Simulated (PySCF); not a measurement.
# Timings for C10H24S2Si: KT3 and PBE0

C10H24S2Si (SMILES CCCCS[Si](C)(C)SCCCC) has 37 atoms, and is taken here as neutral and with spin multiplicity 1. An NMR calculation at the PBE0/pcSseg-2 level (825 basis functions) took 1.9 min in PySCF, on 2 threads of an Arm Neoverse V2.

Neighbour distances include: Si–S 2.14 to 2.16 Å, C–S 1.84 Å, Si–C 1.87 to 1.88 Å, C–C 1.52 to 1.53 Å. NMR calculations, computed with PySCF 2.14.0 (with in-house routines). Settings: pcSseg-2 (825 functions); density fitting. Each run used 2 threads of an Arm Neoverse V2.
- KT3: 50 s; mean C shielding 156.8 ppm, mean H shielding 30.03 ppm, HOMO–LUMO gap 4.86 eV
- PBE0: 1.9 min; mean C shielding 160.8 ppm, mean H shielding 29.98 ppm, HOMO–LUMO gap 6.81 eV

No cost ratio is given, since the runs differ in settings.

Each time is the wall time of a single run on a shared host, where other jobs can slow it. Results belong to these settings; their convergence is not shown here.
